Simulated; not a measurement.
# Zn2SiH2O3F4 at 12 levels of theory: results, times and hardware

Zn2SiH2O3F4 has 12 atoms, and is taken here as neutral and with spin multiplicity 1. A run at the CCSD(T)/def2-TZVPP level (415 basis functions) needed 3.1 min, on one NVIDIA H100 GPU and 4 threads of an AMD EPYC 7R13 (Zen 3). Every run below took under five minutes.

Neighbour distances include: Zn–O 1.75 to 1.83 Å, Si–F 1.57 to 1.58 Å, Si–O 1.59 Å, F–H 0.95 Å. No bond of normal length joins Zn2SiHO3F3 and HF, which come within 1.73 Å. The geometry need not be a minimum. Single points, run with an electronic-structure code.

| Method | Basis | Energy (hartree) | Correlation energy (hartree) | HOMO–LUMO gap (eV) | Wall time | Hardware | Notes |
| --- | --- | --- | --- | --- | --- | --- | --- |
| BLYP-D4 | def2-TZVPP (415 functions) | −4475.33919 | – | – | 8.0 s | 1 × NVIDIA H100 + 4 threads, AMD EPYC 7R13 (Zen 3) |  |
| PBE-D4 | def2-TZVPP (415 functions) | −4473.91565 | – | – | 4.2 s | 1 × NVIDIA H100 + 4 threads, AMD EPYC 7R13 (Zen 3) |  |
| B97M-V | def2-TZVPP (415 functions) | −4474.20075 | – | – | 10 s | 1 × NVIDIA H100 + 4 threads, AMD EPYC 7R13 (Zen 3) |  |
| r²SCAN-D4 | def2-TZVPP (415 functions) | −4474.89191 | – | – | 8.0 s | 1 × NVIDIA H100 + 4 threads, AMD EPYC 7R13 (Zen 3) |  |
| HF | STO-3G (82 functions) | −4415.14566 | – | – | 3.1 s | 4 threads, AMD EPYC 7R13 (Zen 3) |  |
| B3LYP-D4 | def2-TZVPP (415 functions) | −4475.33552 | – | – | 6.5 s | 1 × NVIDIA H100 + 4 threads, AMD EPYC 7R13 (Zen 3) |  |
| PBE0-D4 | def2-TZVPP (415 functions) | −4473.96778 | – | 6.45 | 7.5 s | 1 × NVIDIA H100 + 4 threads, AMD EPYC 7R13 (Zen 3) |  |
| ωB97M-V | def2-TZVPP (415 functions) | −4474.84764 | – | – | 7.5 s | 1 × NVIDIA H100 + 4 threads, AMD EPYC 7R13 (Zen 3) |  |
| B2PLYP | def2-TZVPP (415 functions) | −4474.19353 | – | – | 8.0 s | 1 × NVIDIA H100 + 4 threads, AMD EPYC 7R13 (Zen 3) | 30 frozen orbitals |
| MP2 | def2-QZVPP (729 functions) | −4471.94006 | −3.09385 | – | 12 s | 1 × NVIDIA H100 + 4 threads, AMD EPYC 7R13 (Zen 3) | 30 frozen orbitals |
| RPA@PBE | def2-TZVPP (415 functions) | −4472.51385 | −3.98262 | – | 9.5 s | 1 × NVIDIA H100 + 4 threads, AMD EPYC 7R13 (Zen 3) | 30 frozen orbitals |
| CCSD(T) | def2-TZVPP (415 functions) | −4471.55795 | −2.83942 | – | 3.1 min | 1 × NVIDIA H100 + 4 threads, AMD EPYC 7R13 (Zen 3) | 30 frozen orbitals |

No ratio to PBE-D4/def2-TZVPP is drawn for the higher levels, because of different settings or a GPU on a shared host.

The CCSD(T)/def2-TZVPP run was launched with `dft run in.yaml --threads 4 --pin off --events-out ev --progress --plain --max-ram 66560MiB --backend cuda --devices 0, --max-vram 37GiB`.

Times are wall-clock times, each measured once on a shared host, where other jobs can slow it. Other jobs may have used the GPU too. The program was a development build of December 2026, and later builds may differ in speed. Unless noted, its times include a search for a lower state from other starts. The results hold for the settings shown, and need not be converged.
